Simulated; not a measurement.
# What PBE and r²SCAN cost for C2H5AlF2

C2H5AlF2 (SMILES C[CH](F)[AlH][F]) has 10 atoms, and is taken here as neutral and with spin multiplicity 1. A geometry optimisation at the r²SCAN-D4/STO-3G level (34 basis functions) needed 23 s, on 1 thread of an Arm Neoverse V1. Every run below took under a minute.

Neighbour distances at the start include: Al–F 1.84 Å, Al–C 2.04 Å, C–F 1.39 Å, C–C 1.48 Å. Geometry optimisations, run with an electronic-structure code.
- PBE-D4 (def2-SVP, 99 functions): 18 s on 4 threads of an Arm Neoverse V1; energy −520.66956 hartree, dipole 3.00 D
- r²SCAN-D4 (STO-3G, 34 functions): 23 s on 1 thread of an Arm Neoverse V1; energy −514.48484 hartree, dipole 1.05 D

No ratio is drawn from the two times, since the runs differ in hardware and settings.

The r²SCAN-D4/STO-3G run was launched with `dft run input.yaml --threads 1 --pin off --max-ram 2048MiB --backend cpu --events-out ev --progress --plain --runs-dir out`.

Times are wall-clock times, each measured once on a host shared with other jobs, which makes it rough. The program was a development build of December 2026, and later builds may differ in speed. Unless noted, its times include a search for a lower state from other starts. The results hold for the settings shown, and need not be converged.
